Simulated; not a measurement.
# How long does CCSD(T) take for C6H9Cl2?

C6H9Cl2 (SMILES C=C[C+](CCl)CCCl) has 17 atoms, and is taken here with a charge of +1 and with spin multiplicity 1. A run at the CCSD(T)/def2-SVP level (165 basis functions) took 61 s, on 4 threads of an Arm Neoverse V2. Every run below took under five minutes.

Neighbour distances: C–Cl 1.80 to 1.82 Å, C–C 1.36 to 1.54 Å, C–H 1.09 to 1.10 Å. Single points, computed with an electronic-structure code. Each run used 4 threads of an Arm Neoverse V2.
- MP2 (def2-TZVPP, 396 functions; 16 frozen orbitals): 16 s; energy −1152.60154 hartree, correlation energy −1.34626 hartree
- CCSD(T) (def2-SVP, 165 functions; 16 frozen orbitals): 61 s; energy −1151.87331 hartree, correlation energy −1.19270 hartree

No cost ratio is given, since the runs differ in settings.

Another geometry was used too. Neighbour distances: C–Cl 1.78 to 1.82 Å, C–C 1.35 to 1.56 Å, C–H 1.08 to 1.09 Å. Single point, computed with an electronic-structure code. Settings: def2-SVP (165 functions); no search from other starts. r²SCAN-D4 took 2.6 s on 4 threads of an Arm Neoverse V2. Result: energy −1153.46204 hartree.

The CCSD(T)/def2-SVP run was launched with `dft run input.yaml --threads 4 --pin off --max-ram 7830MiB --events-out events.jsonl --progress --plain --runs-dir runs`.

Times are wall-clock times, each measured once on a host shared with other jobs, which makes it rough. The times of the program are those of a development build of December 2026. Unless noted, its times include a search for a lower state from other starts. Results belong to these settings; their convergence is not shown here.
